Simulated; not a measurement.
# The cost of calculations on C5H8BN

C5H8BN (SMILES CC1=CBC=C1N) has 15 atoms, and is taken here as neutral and with spin multiplicity 1. A run at the r²SCAN-D4/def2-SVP level (138 basis functions) finished in 1.6 s, on 2 threads of an Intel Xeon 6975P-C (Granite Rapids). Every run below took under ten seconds.

Neighbour distances include: C–N 1.35 Å, C–C 1.33 to 1.50 Å, B–C 1.52 to 1.59 Å, N–H 1.00 Å. Single points, run with an electronic-structure code. Each run used 2 threads of an Intel Xeon 6975P-C (Granite Rapids).
- r²SCAN-D4 (def2-SVP, 138 functions; no search from other starts): 1.6 s; energy −274.54236 hartree, HOMO–LUMO gap 1.98 eV
- HF (STO-3G, 43 functions): 0.18 s; energy −269.73204 hartree

No ratio is drawn from the two times, since the runs differ in settings.

The r²SCAN-D4/def2-SVP run was launched with `dft run input.yaml --threads 2 --pin off --max-ram 5220MiB --events-out events.jsonl --progress --plain --runs-dir runs`.

Times are wall-clock times, each measured once on a shared host, where other jobs can slow it. The program was a development build of December 2026, and later builds may differ in speed. Unless noted, its times include a search for a lower state from other starts. Results belong to these settings; their convergence is not shown here.
